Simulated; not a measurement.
# What r²SCAN and CCSD(T) cost for CHBFOZn

CHBFOZn (SMILES O=B[CH][Zn][F]) has 6 atoms, and is taken here as neutral and with spin multiplicity 2. A run at the CCSD(T)/def2-SVP level (92 basis functions) finished in 19 s, on 2 threads of an Intel Xeon 6975P-C (Granite Rapids). Every run below took under a minute.

Neighbour distances include: Zn–F 1.71 Å, Zn–C 1.87 Å, B–O 1.22 Å, B–C 1.49 Å. Single points, run with an electronic-structure code. Settings: unrestricted. Hardware for each run: 2 threads of an Intel Xeon 6975P-C (Granite Rapids).
- PBE0 (def2-TZVPD, 214 functions; also forces): 6.3 s; energy −2017.65042 hartree, dipole 3.20 D
- MP2 (def2-TZVPP, 202 functions; 9 frozen orbitals): 4.8 s; energy −2016.92923 hartree, correlation energy −1.53930 hartree
- CCSD(T) (def2-SVP, 92 functions; 9 frozen orbitals): 19 s; energy −2015.79121 hartree, correlation energy −0.93721 hartree

No ratio to PBE0/def2-TZVPD is drawn for MP2/def2-TZVPP or CCSD(T)/def2-SVP, since the runs differ in settings.

Another geometry was used too. Neighbour distances include: Zn–F 1.70 Å, Zn–C 1.95 Å, B–O 1.20 Å, B–C 1.49 Å. Single point, computed with an electronic-structure code. Settings: def2-SVP (92 functions); unrestricted; no search from other starts. r²SCAN-D4 took 1.4 s on 2 threads of an Intel Xeon 6975P-C (Granite Rapids). Result: energy −2017.48108 hartree.

The CCSD(T)/def2-SVP run was launched with `dft run input.yaml --threads 2 --pin off --max-ram 4350MiB --events-out events.jsonl --progress --plain --runs-dir runs`.

Each time is the wall time of a single run on a host shared with other jobs, which makes it rough. The times of the program are those of a development build of December 2026. Unless noted, its times include a search for a lower state from other starts. The results hold for the settings shown, and need not be converged.
